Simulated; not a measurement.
Timings for CH4O3: HF and PBE0

CH4O3 has 8 atoms, and is taken here as neutral and with spin multiplicity 1. A geometry optimisation at the PBE0-D4/def2-SVPD level (121 basis functions) finished in 39 s, on 1 thread of an Arm Neoverse V2. Every run below took under a minute.

Neighbour distances at the start: C–O 1.23 to 1.33 Å, O–H 0.97 to 1.01 Å, C–H 1.11 Å. No bond of normal length joins H2O and CH2O2, which come within 1.70 Å. Geometry optimisations, computed with an electronic-structure code. Settings: def2-SVPD (121 functions).

Method   Energy (hartree)  Dipole (D)  Wall time  Hardware
HF       −264.62328        1.11        26 s       1 thread, Intel Xeon 6975P-C (Granite Rapids)
PBE0-D4  −265.74969        1.40        39 s       1 thread, Arm Neoverse V2

No cost ratio is given, since the runs differ in hardware.

The PBE0-D4 run was launched with:
    dft run input.yaml --threads 1 --pin off --max-ram 2560MiB --backend cpu --events-out ev --progress --plain --runs-dir out

Each time is the wall time of a single run on a host shared with other jobs, which makes it rough. The times of the program are those of a development build of December 2026. Unless noted, its times include a search for a lower state from other starts. The results hold for the settings shown, and need not be converged.
